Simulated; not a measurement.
The cost of calculations on NS2F

NS2F (SMILES FSN=S) has 4 atoms, and is taken here as neutral and with spin multiplicity 3, which need not be its ground state. A run at the PBE0/def2-TZVPD level (169 basis functions) took 6.3 s, on 2 threads of an Intel Xeon at 2.7 GHz. Every run below took under ten seconds.

Neighbour distances: S–F 1.69 Å, N–S 1.50 to 1.57 Å. Single point, computed with an electronic-structure code. Settings: def2-TZVPD (169 functions); unrestricted. PBE0 took 6.3 s on 2 threads of an Intel Xeon at 2.7 GHz. Result: energy −950.53504 hartree.

Another geometry was used too. Neighbour distances: S–F 1.77 Å, N–S 1.50 to 1.54 Å. Single point, run with an electronic-structure code. Settings: def2-SVP (64 functions); unrestricted; no search from other starts. r²SCAN-D4 took 1.5 s on 2 threads of an Intel Xeon at 2.7 GHz. Result: energy −950.35405 hartree.

The PBE0/def2-TZVPD run was launched with:
    dft run input.yaml --threads 2 --pin off --max-ram 4350MiB --events-out events.jsonl --progress --plain --runs-dir runs

Times are wall-clock times, each measured once on a host shared with other jobs, which makes it rough. The program was a development build of December 2026, and later builds may differ in speed. Unless noted, its times include a search for a lower state from other starts. The results hold for the settings shown, and need not be converged.
